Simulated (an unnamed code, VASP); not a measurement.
# Timings for LuGaF6: PBEsol and r²SCAN

The system is a crystal of composition LuGaF6. A relaxation of cell and atoms at the r²SCAN+rVV10 level (8 atoms, 8×4×4 k mesh) needed 3.2 min in the unnamed code, on 4 threads of an Arm Neoverse V2.

Starting cell: 8 atoms, space group Amm2, edges of 3.066, 6.551 and 6.551 Å, angles of 60.2°, 90° and 90°, 14.27 Å³ per atom. Relaxation of cell and atoms, run with the unnamed code. Further output: fields on a grid. Settings: plane waves to 500 eV with PAW; an 8×4×4 k mesh; no spin polarisation. r²SCAN+rVV10 took 3.2 min on 4 threads of an Arm Neoverse V2. Result: relaxed volume 12.35 Å³/atom, gap 4.45 eV.

The cell is the same as at the start above. Single point with forces and stress, run with VASP 6.6.1. Settings: plane waves to 600 eV with PAW (F, Ga_d, Lu); a 6×4×4 k mesh; no spin polarisation; PBEsol. Result: gap 3.83 eV, pressure 0.5 GPa, largest force 0.152 eV/Å.

The r²SCAN+rVV10 run was launched with `dft run input.yaml --threads 4 --pin off --max-ram 4608MiB --backend cpu --events-out ev --progress --plain --runs-dir out`.

Each time is the wall time of a single run on a shared host, where other jobs can slow it. The times of the unnamed code are those of a development build of December 2026. Gaps are read on the k mesh, which can miss the band edges. The results hold for the settings shown, and need not be converged.
